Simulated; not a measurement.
# How long does CCSD(T) take for C2H5Al?

C2H5Al has 8 atoms, and is taken here as neutral and with spin multiplicity 1. A run at the CCSD(T)/def2-TZVPP level (174 basis functions) took 17 s, on 2 threads of an Intel Xeon 6975P-C (Granite Rapids). Every run below took under a minute.

Neighbour distances: Al–C 1.81 Å, C–C 1.50 Å, Al–H 1.58 Å, C–H 1.09 to 1.10 Å. Single points, computed with an electronic-structure code. Settings: def2-TZVPP (174 functions). Hardware for each run: 2 threads of an Intel Xeon 6975P-C (Granite Rapids).

| Method | Energy (hartree) | Correlation energy (hartree) | HOMO–LUMO gap (eV) | Wall time | Notes |
| --- | --- | --- | --- | --- | --- |
| PBE-D4 | −321.34181 | – | – | 1.8 s |  |
| r²SCAN-D4 | −321.50674 | – | – | 2.6 s |  |
| B3LYP-D4 | −321.62463 | – | – | 1.9 s |  |
| PBE0-D4 | −321.37225 | – | 3.59 | 2.0 s |  |
| ωB97M-V | −321.51629 | – | – | 6.5 s |  |
| CCSD(T) | −320.97039 | −0.48112 | – | 17 s | 7 frozen orbitals |

At the same numerical settings on the same kind of machine, r²SCAN-D4 took about 1.5 times as long as PBE-D4, ωB97M-V about 3.7 times and CCSD(T) about 9.4 times.

The CCSD(T) run was launched with `dft run in.yaml --threads 2 --pin off --events-out ev --progress --plain --max-ram 4352MiB`.

Times are wall-clock times, each measured once on a shared host, where other jobs can slow it. The times of the program are those of a development build of December 2026. Unless noted, its times include a search for a lower state from other starts. The results hold for the settings shown, and need not be converged.
